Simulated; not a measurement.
# Timings for C3H9Cl2Ta: PBE, CCSD(T) and more

C3H9Cl2Ta has 15 atoms, and is taken here as neutral and with spin multiplicity 1. A run at the CCSD(T)/def2-SVP level (155 basis functions) finished in 58 s, on 4 threads of an Arm Neoverse V1, building on an earlier run.

Neighbour distances: Ta–Cl 2.34 Å, Ta–C 2.14 Å, C–H 1.10 to 1.11 Å. Single points, run with an electronic-structure code. Settings: no search from other starts; core potential; started from an earlier run. Each one ran with 4 threads of an Arm Neoverse V1.

| Method | Basis | Energy (hartree) | Correlation energy (hartree) | HOMO–LUMO gap (eV) | Dipole (D) | Wall time | Notes |
| --- | --- | --- | --- | --- | --- | --- | --- |
| PBE-D4 | def2-TZVP (261 functions) | −1096.85066 | – | 3.64 | 0.01 | 4.7 s | also forces |
| revPBE-D4 | def2-TZVP (261 functions) | −1097.24570 | – | 3.67 | – | 3.9 s |  |
| r²SCAN-D4 | def2-TZVP (261 functions) | −1097.26112 | – | 4.12 | – | 8.5 s |  |
| LC-ωPBE | def2-TZVP (261 functions) | −1097.04218 | – | 10.84 | – | 5.5 s |  |
| PBE0-D4 | def2-TZVP (261 functions) | −1096.89954 | – | 5.83 | – | 7.0 s |  |
| r²SCAN0-D4 | def2-TZVP (261 functions) | −1097.18604 | – | 6.15 | – | 11 s |  |
| MP2 | def2-TZVP (261 functions) | −1095.68179 | −1.26339 | – | – | 6.0 s | 13 frozen orbitals |
| RPA@PBE | def2-TZVP (261 functions) | −1096.36248 | −2.03286 | – | – | 12 s | 13 frozen orbitals |
| CCSD(T) | def2-SVP (155 functions) | −1095.05545 | −1.10236 | – | – | 58 s | 13 frozen orbitals |

No ratio to PBE-D4/def2-TZVP is drawn for the higher levels, since the runs differ in settings.

Neighbour distances at the start: Ta–Cl 2.31 to 2.37 Å, Ta–C 2.17 to 2.18 Å, C–H 1.11 Å. Geometry optimisations, run with an electronic-structure code. Settings: core potential.

| Method | Basis | Energy (hartree) | Dipole (D) | Wall time | Hardware |
| --- | --- | --- | --- | --- | --- |
| PBE-D4 | def2-SVP (155 functions) | −1096.37656 | 1.59 | 12 s | 4 threads, Arm Neoverse V1 |
| r²SCAN-D4 | def2-TZVP (261 functions) | −1097.25192 | 1.61 | 79 s | 4 threads, Intel Xeon Platinum 8259CL (Cascade Lake) |
| HF | def2-SVP (155 functions) | −1093.94622 | 2.32 | 27 s | 4 threads, Arm Neoverse V1 |
| B3LYP-D4 | def2-TZVP (261 functions) | −1097.42733 | 1.55 | 79 s | 4 threads, Intel Xeon Platinum 8259CL (Cascade Lake) |

No ratio to PBE-D4/def2-SVP is drawn for r²SCAN-D4/def2-TZVP or B3LYP-D4/def2-TZVP, since the runs differ in hardware and settings.

The CCSD(T)/def2-SVP run was launched with `dft run in.yaml --threads 4 --pin off --events-out ev --progress --plain --max-ram 4787MiB`.

Each time is the wall time of a single run on a host shared with other jobs, which makes it rough. The times of the program are those of a development build of December 2026. Unless noted, its times include a search for a lower state from other starts. The results hold for the settings shown, and need not be converged.
